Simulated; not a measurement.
# Timings for C6H8ClO: r²SCAN, CCSD(T) and more

C6H8ClO (SMILES CC1(Cl)[CH+]C=COC1) has 16 atoms, and is taken here with a charge of +1 and with spin multiplicity 1. A run at the CCSD(T)/def2-SVP level (156 basis functions) needed 50 s, on 4 threads of an Arm Neoverse V1. Every run below took under a minute.

Neighbour distances: C–Cl 1.81 Å, C–O 1.27 to 1.44 Å, C–C 1.36 to 1.52 Å, C–H 1.09 to 1.10 Å. Single points, computed with an electronic-structure code. Each run used 4 threads of an Arm Neoverse V1.

| Method | Basis | Energy (hartree) | Correlation energy (hartree) | Wall time | Notes |
| --- | --- | --- | --- | --- | --- |
| MP2 | def2-TZVPP (371 functions) | −767.45306 | −1.37290 | 13 s | 12 frozen orbitals |
| CCSD(T) | def2-SVP (156 functions) | −766.78987 | −1.21428 | 50 s | 12 frozen orbitals |

No cost ratio is given, since the runs differ in settings.

Another geometry was used too. Neighbour distances: C–Cl 1.85 Å, C–O 1.27 to 1.42 Å, C–C 1.36 to 1.53 Å, C–H 1.08 to 1.10 Å. Single point, computed with an electronic-structure code. Settings: def2-SVP (156 functions); no search from other starts. r²SCAN-D4 took 2.4 s on 4 threads of an Arm Neoverse V1. Result: energy −768.00147 hartree.

The CCSD(T)/def2-SVP run was launched with `dft run input.yaml --threads 4 --pin off --max-ram 7830MiB --events-out events.jsonl --progress --plain --runs-dir runs`.

Times are wall-clock times, each measured once on a host shared with other jobs, which makes it rough. The program was a development build of December 2026, and later builds may differ in speed. Unless noted, its times include a search for a lower state from other starts. The results hold for the settings shown, and need not be converged.
